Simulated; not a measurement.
# The cost of calculations on C5H8OSi2

C5H8OSi2 (SMILES O=CC1=C[SiH]([SiH3])C=C1) has 16 atoms, and is taken here as neutral and with spin multiplicity 1. A run at the CCSD(T)/def2-SVP level (160 basis functions) took 2.2 min, on 2 threads of an Intel Xeon at 2.5 GHz (Skylake/Cascade Lake). Every run below took under five minutes.

Neighbour distances include: Si–Si 2.35 Å, Si–C 1.88 Å, C–O 1.21 Å, C–C 1.35 to 1.48 Å. Single points, computed with an electronic-structure code. Each run used 2 threads of an Intel Xeon at 2.5 GHz (Skylake/Cascade Lake).
- MP2 (def2-TZVPP, 382 functions; 16 frozen orbitals): 71 s; energy −848.05672 hartree, correlation energy −1.25096 hartree
- CCSD(T) (def2-SVP, 160 functions; 16 frozen orbitals): 2.2 min; energy −847.43091 hartree, correlation energy −1.13352 hartree

No ratio is drawn from the two times, since the runs differ in settings.

Another geometry was used too. Neighbour distances include: Si–Si 2.32 Å, Si–C 1.89 Å, C–O 1.21 Å, C–C 1.34 to 1.46 Å. Single point, run with an electronic-structure code. Settings: def2-SVP (160 functions); no search from other starts. r²SCAN-D4 took 6.6 s on 2 threads of an Intel Xeon at 2.5 GHz (Skylake/Cascade Lake). Result: energy −848.91777 hartree, HOMO–LUMO gap 2.96 eV.

The CCSD(T)/def2-SVP run was launched with `dft run input.yaml --threads 2 --pin off --max-ram 5220MiB --events-out events.jsonl --progress --plain --runs-dir runs`.

Times are wall-clock times, each measured once on a host shared with other jobs, which makes it rough. The program was a development build of December 2026, and later builds may differ in speed. Unless noted, its times include a search for a lower state from other starts. Results belong to these settings; their convergence is not shown here.
